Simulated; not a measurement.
How long does PBE0 take for C9H21Ga?

C9H21Ga has 31 atoms, and is taken here with a charge of +1 and with spin multiplicity 2. A run at the PBE0-D4/def2-TZVP level (453 basis functions) took 72 s, on 4 threads of an Arm Neoverse V2. Every run below took under five minutes.

Neighbour distances: Ga–C 2.00 Å, C–C 1.53 Å, C–H 1.10 to 1.11 Å. Single points, run with an electronic-structure code. Settings: def2-TZVP (453 functions); unrestricted; no search from other starts. Hardware for each run: 4 threads of an Arm Neoverse V2.

Method      Energy (hartree)  Wall time  Notes
PBE-D4      −2279.50441       24 s       started from an earlier run
PBE0-D4     −2279.60169       72 s
r²SCAN0-D4  −2279.99357       2.3 min    started from an earlier run

No ratio to PBE-D4 is drawn for PBE0-D4 or r²SCAN0-D4, because of different settings or a start from an earlier run.

The PBE0-D4 run was launched with:
    dft run in.yaml --threads 4 --pin off --events-out ev --progress --plain --max-ram 6963MiB

Each time is the wall time of a single run on a shared host, where other jobs can slow it. The program was a development build of December 2026, and later builds may differ in speed. The results hold for the settings shown, and need not be converged.
